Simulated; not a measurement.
# What PBE and full CI cost for GaSi

GaSi has 2 atoms, and is taken here as neutral and with spin multiplicity 6, which need not be its ground state. A run at the full CI/cc-pVDZ level (45 basis functions) finished in 97 s, on 1 thread of an Arm Neoverse V1. Every run below took under five minutes.

Neighbour distances: Ga–Si 2.42 Å. Single points, computed with an electronic-structure code. Settings: cc-pVDZ (45 functions). Each one ran with 1 thread of an Arm Neoverse V1.

| Method | Energy (hartree) | Correlation energy (hartree) | Wall time | Notes |
| --- | --- | --- | --- | --- |
| BLYP | −2214.12629 | – | 1.7 s | unrestricted |
| PBE | −2213.62811 | – | 1.8 s | unrestricted |
| r²SCAN | −2214.03625 | – | 5.5 s | unrestricted |
| HF | −2211.98796 | – | 0.72 s | unrestricted |
| B3LYP | −2214.12367 | – | 2.6 s | unrestricted |
| PBE0 | −2213.69894 | – | 2.5 s | unrestricted |
| ωB97M-V | −2213.93500 | – | 9.5 s | unrestricted |
| B2PLYP | −2213.52481 | – | 2.5 s | 19 frozen orbitals; unrestricted |
| MP2 | −2212.05352 | −0.06556 | 0.87 s | 19 frozen orbitals; unrestricted |
| RPA@PBE | −2212.12881 | −0.16792 | 2.4 s | 19 frozen orbitals; unrestricted |
| CCSD(T) | −2212.07817 | −0.09021 | 2.6 s | 19 frozen orbitals; unrestricted |
| CCSDT(Q) | −2212.07958 | −0.09162 | 6.5 s | 19 frozen orbitals; unrestricted |
| full CI | −2212.07881 | – | 97 s | 19 frozen orbitals; restricted open-shell |

No ratio to PBE is drawn for the higher levels, because of different settings or searches for a lower state. CCSDT(Q) lies 1.41 millihartree below CCSD(T).

The full CI run was launched with `dft run in.yaml --threads 1 --pin off --events-out ev --progress --plain --max-ram 2393MiB`.

Each time is the wall time of a single run on a host shared with other jobs, which makes it rough. The program was a development build of December 2026, and later builds may differ in speed. Unless noted, its times include a search for a lower state from other starts. Results belong to these settings; their convergence is not shown here.
